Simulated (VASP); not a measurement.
# How long does r²SCAN take for Mg3Th?

The system is a periodic cell of composition Mg3Th. A run at the r²SCAN level (4 atoms, 10×10×10 k mesh) finished in 18 min in VASP, with 1 MPI rank on an AMD EPYC (Zen 5).

Cell: 4 atoms, edges of 5.251 Å, angles of 120.2°, 120.2° and 89.7°, 25.52 Å³ per atom. Single points with forces and stress, run with VASP 6.6.1. Settings: a 10×10×10 k mesh; no spin polarisation. Each run used 1 MPI rank on an AMD EPYC (Zen 5).

| Method | Basis | Gap (eV) | Pressure (GPa) | Wall time | Notes |
| --- | --- | --- | --- | --- | --- |
| PBE | PAW (Mg, Th), 600 eV | none | −0.1 | 3.1 min |  |
| PBEsol | PAW (Mg, Th), 600 eV | none | −1.3 | 3.1 min | also fields on a grid |
| r²SCAN | PAW (Mg, Th), 800 eV | none | −0.5 | 18 min |  |

No ratio to PBE is drawn for r²SCAN, since the runs differ in settings. The time of r²SCAN includes a first step with PBE, which took 3.9 min.

Each step of the r²SCAN run was launched with `mpirun -np 1 vasp_std > vasp.out`.

Each time is the wall time of a single run on a host shared with other jobs, which makes it rough. The results hold for the settings shown, and need not be converged.
